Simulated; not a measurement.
# Timings for CH7GaS: PBE, CCSD(T) and more

CH7GaS has 10 atoms, and is taken here as neutral and with spin multiplicity 1. A run at the CCSD(T)/def2-TZVPP level (219 basis functions) finished in 73 s, on 4 threads of an Arm Neoverse V2. Every run below took under five minutes.

Neighbour distances: Ga–S 2.20 Å, Ga–H 1.56 Å, S–H 1.34 Å, C–H 1.09 Å. No bond of normal length joins GaH3S and CH4, which come within 2.92 Å. The geometry need not be a minimum. Single points, computed with an electronic-structure code. Each one ran with 4 threads of an Arm Neoverse V2.

| Method | Basis | Energy (hartree) | Correlation energy (hartree) | HOMO–LUMO gap (eV) | Wall time | Notes |
| --- | --- | --- | --- | --- | --- | --- |
| LDA | def2-TZVPP (219 functions) | −2360.57353 | – | – | 0.90 s |  |
| PBE-D4 | def2-TZVPP (219 functions) | −2364.88403 | – | – | 1.4 s |  |
| B97M-V | def2-TZVPP (219 functions) | −2364.95024 | – | – | 7.0 s |  |
| r²SCAN-D4 | def2-TZVPP (219 functions) | −2365.34860 | – | – | 3.2 s |  |
| HF | STO-3G (39 functions) | −2335.53362 | – | – | 0.15 s |  |
| B3LYP-D4 | def2-TZVPP (219 functions) | −2365.50468 | – | – | 1.9 s |  |
| PBE0-D4 | def2-TZVPP (219 functions) | −2364.96952 | – | 6.37 | 2.3 s |  |
| ωB97M-V | def2-TZVPP (219 functions) | −2365.24162 | – | – | 7.0 s |  |
| B2PLYP | def2-TZVPP (219 functions) | −2364.87502 | – | – | 3.8 s | 15 frozen orbitals |
| MP2 | def2-QZVPP (426 functions) | −2363.72223 | −0.89044 | – | 15 s | 15 frozen orbitals |
| RPA@PBE | def2-TZVPP (219 functions) | −2363.77912 | −1.05575 | – | 3.5 s | 15 frozen orbitals |
| CCSD(T) | def2-TZVPP (219 functions) | −2363.46102 | −0.68341 | – | 73 s | 15 frozen orbitals |

On like hardware and at like settings, B2PLYP/def2-TZVPP took about 2.6 times as long as PBE-D4/def2-TZVPP, RPA@PBE/def2-TZVPP about 2.4 times and CCSD(T)/def2-TZVPP about 50 times. No ratio to PBE-D4/def2-TZVPP is drawn for MP2/def2-QZVPP, since the runs differ in settings.

The CCSD(T)/def2-TZVPP run was launched with `dft run in.yaml --threads 4 --pin off --events-out ev --progress --plain --max-ram 9574MiB`.

Each time is the wall time of a single run on a host shared with other jobs, which makes it rough. The program was a development build of December 2026, and later builds may differ in speed. Unless noted, its times include a search for a lower state from other starts. The results hold for the settings shown, and need not be converged.
